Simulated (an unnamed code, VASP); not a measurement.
# How long does r²SCAN take for KCaI3?

The system is a crystal of composition KCaI3. A relaxation of cell and atoms at the r²SCAN+rVV10 level (10 atoms, 4×4×4 k mesh) needed 3.1 min in the unnamed code, on 4 threads of an Arm Neoverse V1.

Starting cell: 10 atoms, space group R-3, edges of 8.963 Å, angles of 53.9°, 43.63 Å³ per atom. Relaxation of cell and atoms, run with the unnamed code. Further output: fields on a grid. Settings: plane waves to 500 eV with PAW; a 4×4×4 k mesh; no spin polarisation. r²SCAN+rVV10 took 3.1 min on 4 threads of an Arm Neoverse V1. Result: relaxed volume 43.78 Å³/atom, gap 4.86 eV.

The cell is the same as at the start above. Single point with forces and stress, computed with VASP 6.6.1. Settings: plane waves to 500 eV with PAW (Ca_sv, I, K_sv); a 4×4×4 k mesh; no spin polarisation; PBEsol. Result: gap 4.16 eV, pressure 0.0 GPa, largest force 0.013 eV/Å.

The r²SCAN+rVV10 run was launched with `dft run input.yaml --threads 4 --pin off --max-ram 4608MiB --backend cpu --events-out ev --progress --plain --runs-dir out`.

Each time is the wall time of a single run on a host shared with other jobs, which makes it rough. The times of the unnamed code are those of a development build of December 2026. Gaps are read on the k mesh, which can miss the band edges. Results belong to these settings; their convergence is not shown here.
